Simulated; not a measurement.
# What r²SCAN and CCSD(T) cost for AlSiPH2

AlSiPH2 has 5 atoms, and is taken here as neutral and with spin multiplicity 1. A run at the CCSD(T)/def2-TZVPP level (154 basis functions) finished in 36 s, on 1 thread of an AMD EPYC (Zen 3).

Neighbour distances include: Si–P 2.19 Å, Al–P 2.47 Å, Al–Si 2.38 Å, P–H 1.39 Å. Single points, run with an electronic-structure code. Each run used 1 thread of an AMD EPYC (Zen 3).
- r²SCAN-D4 (def2-SVP, 64 functions; no search from other starts): 2.9 s; energy −874.06620 hartree, HOMO–LUMO gap 2.30 eV
- HF (STO-3G, 29 functions): 0.40 s; energy −862.53798 hartree

No cost ratio is given, since the runs differ in settings.

Another geometry was used too. Neighbour distances include: Si–P 2.19 Å, Al–P 2.24 Å, Al–Si 2.45 Å, P–H 1.43 Å. Single point, computed with an electronic-structure code. Settings: def2-TZVPP (154 functions). CCSD(T) (15 frozen orbitals) took 36 s on 1 thread of an AMD EPYC (Zen 3). Result: energy −873.10469 hartree, correlation energy −0.38743 hartree.

The CCSD(T)/def2-TZVPP run was launched with `dft run input.yaml --threads 1 --pin off --max-ram 2610MiB --events-out events.jsonl --progress --plain --runs-dir runs`.

Times are wall-clock times, each measured once on a host shared with other jobs, which makes it rough. The times of the program are those of a development build of December 2026. Unless noted, its times include a search for a lower state from other starts. The results hold for the settings shown, and need not be converged.
